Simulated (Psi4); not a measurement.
CH2BClN: results and run times by method

CH2BClN has 6 atoms, and is taken here as neutral and with spin multiplicity 2. A run at the B3LYP/6-311+G** level (108 basis functions) needed 33 s in Psi4, on 1 thread of an Intel Xeon 6975P-C (Granite Rapids).

Neighbour distances: B–Cl 1.90 Å, C–N 1.15 Å, B–C 1.55 Å, B–H 1.20 Å. Single points, run with Psi4 1.11. Settings: 6-311+G** (108 functions); unrestricted. Each one ran with 1 thread of an Intel Xeon 6975P-C (Granite Rapids).

Method  Energy (hartree)  Dipole (D)  Wall time  Notes
SVWN5   −576.52235        2.85        18 s
M06-L   −579.06708        2.75        56 s       also forces
B3LYP   −579.10475        3.03        33 s       also forces
BHLYP   −579.00066        3.81        31 s       also forces
ωB97X   −579.03292        3.79        37 s       also forces

On like hardware and at like settings, B3LYP took about 0.59 times as long as M06-L. A ratio under one can come from fewer iterations or a quieter host. No ratio to M06-L is drawn for ωB97X, because of possibly different loads on the hosts.

The B3LYP run was launched with:
    psi4 -i calc.inp -o calc.out -n 1

Each time is the wall time of a single run on a shared host, where other jobs can slow it. The results hold for the settings shown, and need not be converged.
